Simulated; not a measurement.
# Al3N3 at 7 levels of theory: results, times and hardware

Al3N3 has 6 atoms, and is taken here with a charge of +1 and with spin multiplicity 2. A run at the MP2/def2-TZVP level (204 basis functions) took 10 s, on 4 threads of an Arm Neoverse V1, building on an earlier run. Every run below took under a minute.

Neighbour distances: Al–Al 2.59 to 2.83 Å, Al–N 1.74 to 1.77 Å. Single points, run with an electronic-structure code. Settings: unrestricted; no search from other starts. Each run used 4 threads of an Arm Neoverse V1.

| Method | Basis | Energy (hartree) | Correlation energy (hartree) | Wall time | Notes |
| --- | --- | --- | --- | --- | --- |
| BLYP-D4 | def2-TZVP (204 functions) | −891.33599 | – | 12 s | started from an earlier run |
| PBE-D4 | def2-TZVP (204 functions) | −890.74355 | – | 12 s | started from an earlier run; also forces |
| r²SCAN-D4 | def2-TZVP (204 functions) | −891.15953 | – | 23 s | started from an earlier run |
| HF | STO-3G (42 functions) | −878.05078 | – | 0.35 s |  |
| PBE0-D4 | def2-TZVP (204 functions) | −890.78297 | – | 18 s | started from an earlier run |
| PBE-QIDH | def2-TZVP (204 functions) | −890.47679 | – | 26 s | 18 frozen orbitals; started from an earlier run |
| MP2 | def2-TZVP (204 functions) | −889.63202 | −0.76004 | 10 s | 18 frozen orbitals; started from an earlier run |

No ratio to PBE-D4/def2-TZVP is drawn for the higher levels, since the runs differ in settings. ⟨S²⟩ of the unrestricted determinant reaches 1.92, against 0.75 for a pure spin state.

The MP2/def2-TZVP run was launched with `dft run in.yaml --threads 4 --pin off --events-out ev --progress --plain --max-ram 4787MiB`.

Each time is the wall time of a single run on a shared host, where other jobs can slow it. The program was a development build of December 2026, and later builds may differ in speed. The results hold for the settings shown, and need not be converged.
